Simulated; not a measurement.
# C6H17NW: results and run times by method

C6H17NW has 25 atoms, and is taken here as neutral and with spin multiplicity 3, which need not be its ground state. A run at the B2PLYP/def2-TZVP level (359 basis functions) took 4.4 s, on one NVIDIA H100 GPU and 2 threads of an AMD EPYC 7R13 (Zen 3), building on an earlier run. Every run below took under ten seconds.

Neighbour distances include: W–N 1.74 Å, W–C 2.15 to 2.27 Å, C–N 1.42 Å, C–C 1.52 Å. Single points, computed with an electronic-structure code. Settings: def2-TZVP (359 functions); unrestricted; no search from other starts; core potential; started from an earlier run. Each run used one NVIDIA H100 GPU and 2 threads of an AMD EPYC 7R13 (Zen 3).

| Method | Energy (hartree) | Wall time | Notes |
| --- | --- | --- | --- |
| PBE-D4 | −360.41304 | 2.9 s |  |
| r²SCAN-D4 | −360.62136 | 4.2 s |  |
| B3LYP-D4 | −360.82868 | 3.5 s |  |
| PBE0-D4 | −360.39213 | 3.1 s |  |
| B2PLYP | −360.31569 | 4.4 s | 7 frozen orbitals |

No ratio to PBE-D4 is drawn for the higher levels, because of a start from an earlier run.

The B2PLYP run was launched with `dft run in.yaml --threads 2 --pin off --events-out ev --progress --plain --max-ram 22528MiB --backend cuda --devices 0, --max-vram 18GiB`.

Times are wall-clock times, each measured once on a shared host, where other jobs can slow it. Other jobs may have used the GPU too. The times of the program are those of a development build of December 2026. The results hold for the settings shown, and need not be converged.
